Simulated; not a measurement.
# Timings for CHOSi: PBE, CCSD(T) and more

CHOSi has 4 atoms, and is taken here as neutral and with spin multiplicity 4, which need not be its ground state. A run at the CCSD(T)/def2-QZVPP level (214 basis functions) took 2.1 min, on 4 threads of an Arm Neoverse N1. Every run below took under five minutes.

Neighbour distances: Si–C 1.84 Å, C–O 1.14 Å, Si–H 1.52 Å. Single points, computed with an electronic-structure code.

| Method | Basis | Energy (hartree) | Correlation energy (hartree) | Wall time | Hardware | Notes |
| --- | --- | --- | --- | --- | --- | --- |
| PBE | cc-pVDZ (51 functions) | −402.94989 | – | 3.4 s | 1 thread, Arm Neoverse V1 | unrestricted |
| r²SCAN | cc-pVDZ (51 functions) | −403.14060 | – | 8.0 s | 1 thread, Arm Neoverse V1 | unrestricted |
| HF | cc-pVDZ (51 functions) | −402.07708 | – | 1.1 s | 1 thread, Arm Neoverse V1 | unrestricted |
| B3LYP | cc-pVDZ (51 functions) | −403.23374 | – | 1.9 s | 1 thread, Arm Neoverse V1 | unrestricted |
| PBE0 | cc-pVDZ (51 functions) | −402.97251 | – | 2.1 s | 1 thread, Arm Neoverse V1 | unrestricted |
| ωB97M-V | cc-pVDZ (51 functions) | −403.15673 | – | 11 s | 1 thread, Arm Neoverse V1 | unrestricted |
| B2PLYP | cc-pVDZ (51 functions) | −402.98659 | – | 4.2 s | 1 thread, Arm Neoverse V1 | 7 frozen orbitals; unrestricted |
| RPA@PBE | cc-pVDZ (51 functions) | −402.62323 | −0.58459 | 6.0 s | 1 thread, Arm Neoverse V1 | 7 frozen orbitals; unrestricted |
| CCSD(T) | cc-pVDZ (51 functions) | −402.46175 | −0.38468 | 7.0 s | 1 thread, Arm Neoverse V1 | 7 frozen orbitals; unrestricted |
| CCSD(T) | def2-TZVPP (118 functions) | −402.60378 | −0.47477 | 13 s | 1 × NVIDIA H100 + 2 threads, AMD EPYC 7R13 (Zen 3) | 7 frozen orbitals; unrestricted |
| CCSD(T) | def2-QZVPP (214 functions) | −402.64909 | −0.50614 | 2.1 min | 4 threads, Arm Neoverse N1 | 7 frozen orbitals; unrestricted |
| CCSDT | STO-3G (20 functions) | −397.34917 | −0.15509 | 9.5 s | 1 thread, Arm Neoverse V1 | no frozen orbitals; restricted open-shell |
| CCSDT(Q) | cc-pVDZ (51 functions) | −402.46474 | −0.38766 | 86 s | 1 thread, Arm Neoverse V1 | 7 frozen orbitals; unrestricted |

No ratio to PBE/cc-pVDZ is drawn for the higher levels, because of different hardware or settings or searches for a lower state. CCSDT(Q)/cc-pVDZ lies 2.99 millihartree below CCSD(T)/cc-pVDZ.

The CCSD(T)/def2-QZVPP run was launched with `dft run in.yaml --threads 4 --pin off --events-out ev --progress --plain --max-ram 9574MiB`.

Times are wall-clock times, each measured once on a shared host, where other jobs can slow it. Other jobs may have used the GPU too. The program was a development build of December 2026, and later builds may differ in speed. Unless noted, its times include a search for a lower state from other starts. Results belong to these settings; their convergence is not shown here.
